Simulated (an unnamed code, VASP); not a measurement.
# How long does B3LYP take for MnO?

The system is a crystal of composition MnO. A run at the B3LYP level (2 atoms, 5×5×5 k mesh) finished in 22 s in the unnamed code, on one NVIDIA H100 GPU and 2 threads of an AMD EPYC 7R13 (Zen 3).

Cell: 2 atoms, space group P-6m2, edges of 2.969, 2.969 and 2.898 Å, angles of 90°, 90° and 120°, 11.07 Å³ per atom. Single points with forces and stress, run with the unnamed code. Settings: spin-polarised.

| Method | Basis | k mesh | Gap (eV) | Pressure (GPa) | Net moment (μB) | Wall time | Hardware | Notes |
| --- | --- | --- | --- | --- | --- | --- | --- | --- |
| PBE | PAW, 420 eV | 10×10×9 | none | −1.3 | 4.75 | 6.2 s | 1 thread, Intel Xeon at 2.3 GHz |  |
| r²SCAN+U | PAW, 500 eV | 7×7×7 | 0.67 | 3.7 | 5.00 | 10 s | 2 threads, Arm Neoverse N1 | U = 4 eV on Mn; also populations |
| HF | PAW, 420 eV | 5×5×5 | 10.42 | 6.5 | 5.00 | 28 s | 1 × NVIDIA H100 + 2 threads, AMD EPYC 7R13 (Zen 3) |  |
| B3LYP | PAW, 420 eV | 5×5×5 | 1.91 | 4.0 | 5.00 | 22 s | 1 × NVIDIA H100 + 2 threads, AMD EPYC 7R13 (Zen 3) | also fields on a grid |
| HSE06 | PAW, 420 eV | 5×5×5 | 1.29 | −0.6 | 5.00 | 46 s | 1 × NVIDIA H100 + 2 threads, AMD EPYC 7R13 (Zen 3) | also bands on a path |
| PBEsol0 | PAW, 420 eV | 5×5×5 | 1.94 | −5.3 | 5.00 | 17 s | 1 × NVIDIA H100 + 2 threads, AMD EPYC 7R13 (Zen 3) |  |

No ratio to PBE is drawn for the higher levels, since the runs differ in hardware and settings.

The starting cell is the same as above. Relaxations of cell and atoms, run with VASP 6.6.1. Further output: populations. Settings: plane waves to 600 eV with PAW (Mn_pv, O); spin-polarised.

| Method | k mesh | Relaxed volume (Å³/atom) | Gap (eV) | Net moment (μB) |
| --- | --- | --- | --- | --- |
| RPBE-D3(BJ) | 10×10×9 | 10.24 | none | 4.55 |
| PBE0 | 5×5×5 | 11.15 | 1.97 | 5.00 |

Each step of the PBE0 run was launched with `mpirun -np 2 vasp_std > vasp.out`.

Each time is the wall time of a single run on a host shared with other jobs, which makes it rough. Other jobs may have used the GPU too. The unnamed code was a development build of December 2026, and later builds may differ in speed. With spin, its times can include a search for a lower state. Gaps are read on the k mesh, which can miss the band edges. Some runs may not have reached the lowest state. The results hold for the settings shown, and need not be converged.
